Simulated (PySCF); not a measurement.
# C3ClF3N2O at 2 levels of theory: results, times and hardware

C3ClF3N2O (SMILES FC(F)(F)c1nc(Cl)no1) has 10 atoms, and is taken here as neutral and with spin multiplicity 1. A TDDFT calculation at the PBE0/def2-SVPD level (219 basis functions) took 49 s in PySCF, on 1 thread of an Arm Neoverse V2.

Neighbour distances include: C–Cl 1.66 Å, C–F 1.33 to 1.34 Å, N–O 1.35 Å, C–O 1.33 Å. TDDFT calculations with polarisability, run with PySCF 2.14.0 (with in-house routines). Settings: density fitting.

| Method | Basis | Lowest singlet excitation (eV) | HOMO–LUMO gap (eV) | Wall time | Hardware | Notes |
| --- | --- | --- | --- | --- | --- | --- |
| revPBE | 6-31G (94 functions) | 5.04 | 4.77 | 16 s | 1 thread, Arm Neoverse V1 | 1 singlet; Tamm–Dancoff |
| PBE0 | def2-SVPD (219 functions) | 5.75 | 6.85 | 49 s | 1 thread, Arm Neoverse V2 | 6 singlets and 2 triplets; also fields on a grid |

No ratio is drawn from the two times, since the runs differ in hardware and settings.

Each time is the wall time of a single run on a host shared with other jobs, which makes it rough. Results belong to these settings; their convergence is not shown here.
